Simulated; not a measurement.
# The cost of calculations on Si27C26H

The system is a supercell of composition Si27C26H. A run at the HSE06 level (54 atoms, 1×1×1 shifted k mesh) needed 52 s, on 8 threads of an Intel Xeon 6975P-C (Granite Rapids), building on an earlier run.

Cell: 54 atoms, edges of 9.291 Å, angles of 60°, 10.50 Å³ per atom. Single points with forces, run with an electronic-structure code. Settings: spin-polarised; total moment held. Each run used 8 threads of an Intel Xeon 6975P-C (Granite Rapids).

| Method | Basis | k mesh | Gap (eV) | Largest force (eV/Å) | Net moment (μB) | Wall time | Notes |
| --- | --- | --- | --- | --- | --- | --- | --- |
| r²SCAN | PAW (an earlier set), 500 eV | 2×2×2 shifted | none | 0.170 | 1.00 | 27 s |  |
| HSE06 | PAW (an earlier set), 420 eV | 1×1×1 shifted | – | 0.439 | – | 52 s | started from an earlier run; also populations, field gradients and analysis of states |

No ratio is drawn from the two times, since the runs differ in settings. At one k point in this cell, the results of HSE06 may be off.

The HSE06 run was launched with `dft run input.yaml --threads 8 --pin off --max-ram 18841MiB --backend cpu --events-out ev --progress --plain --runs-dir out`.

Each time is the wall time of a single run on a shared host, where other jobs can slow it. The times of the program are those of a development build of December 2026. With spin, its times can include a search for a lower state. The 1×1×1 mesh is coarse, and a denser one would cost more. The results hold for the settings shown, and need not be converged.
